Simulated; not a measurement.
# BSiNH3F: results and run times by method

BSiNH3F has 7 atoms, and is taken here with a charge of +1 and with spin multiplicity 2. A run at the r²SCAN-D4/def2-SVP level (75 basis functions) took 1.9 s, on 1 thread of an Intel Xeon 6975P-C (Granite Rapids). Every run below took under ten seconds.

Neighbour distances include: Si–N 1.67 Å, B–N 1.27 Å, Si–H 1.45 Å, F–H 0.94 Å. No bond of normal length joins BSiNH2 and HF, which come within 2.45 Å. Single points, computed with an electronic-structure code. Settings: unrestricted. Each run used 1 thread of an Intel Xeon 6975P-C (Granite Rapids).

| Method | Basis | Energy (hartree) | Wall time | Notes |
| --- | --- | --- | --- | --- |
| r²SCAN-D4 | def2-SVP (75 functions) | −470.07894 | 1.9 s | no search from other starts |
| HF | STO-3G (27 functions) | −463.26267 | 0.24 s |  |

No cost ratio is given, since the runs differ in settings.

The r²SCAN-D4/def2-SVP run was launched with `dft run input.yaml --threads 1 --pin off --max-ram 2610MiB --events-out events.jsonl --progress --plain --runs-dir runs`.

Each time is the wall time of a single run on a host shared with other jobs, which makes it rough. The program was a development build of December 2026, and later builds may differ in speed. Unless noted, its times include a search for a lower state from other starts. Results belong to these settings; their convergence is not shown here.
